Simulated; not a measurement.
The cost of calculations on TcO4

TcO4 has 5 atoms, and is taken here with a charge of −1 and with spin multiplicity 1. A run at the CCSD(T)/def2-TZVPD level (200 basis functions) finished in 21 s, on 4 threads of an Arm Neoverse V2, building on an earlier run. Every run below took under a minute.

Neighbour distances: Tc–O 1.72 Å. Single points, run with an electronic-structure code. Settings: def2-TZVPD (200 functions); no search from other starts; core potential; started from an earlier run. Hardware for each run: 4 threads of an Arm Neoverse V2.

Method     Energy (hartree)  Correlation energy (hartree)  HOMO–LUMO gap (eV)  Wall time  Notes
PBE-D4     −381.83716        –                             4.12                1.6 s
revPBE-D4  −382.08453        –                             4.12                1.6 s
r²SCAN-D4  −381.98188        –                             4.43                3.6 s      also forces
B3LYP-D4   −382.07986        –                             5.79                2.5 s
HSE06-D4   −381.69350        –                             5.48                2.1 s
ωB97M-V    −381.84283        –                             10.32               7.0 s
B2PLYP     −381.78493        –                             –                   4.2 s      4 frozen orbitals
RPA@PBE    −381.77801        −2.22925                      –                   4.0 s      4 frozen orbitals
CCSD(T)    −381.26751        −1.62481                      –                   21 s       4 frozen orbitals

No ratio to PBE-D4 is drawn for the higher levels, because of different settings or a start from an earlier run.

The CCSD(T) run was launched with:
    dft run in.yaml --threads 4 --pin off --events-out ev --progress --plain --max-ram 3916MiB

Each time is the wall time of a single run on a shared host, where other jobs can slow it. The program was a development build of December 2026, and later builds may differ in speed. Results belong to these settings; their convergence is not shown here.
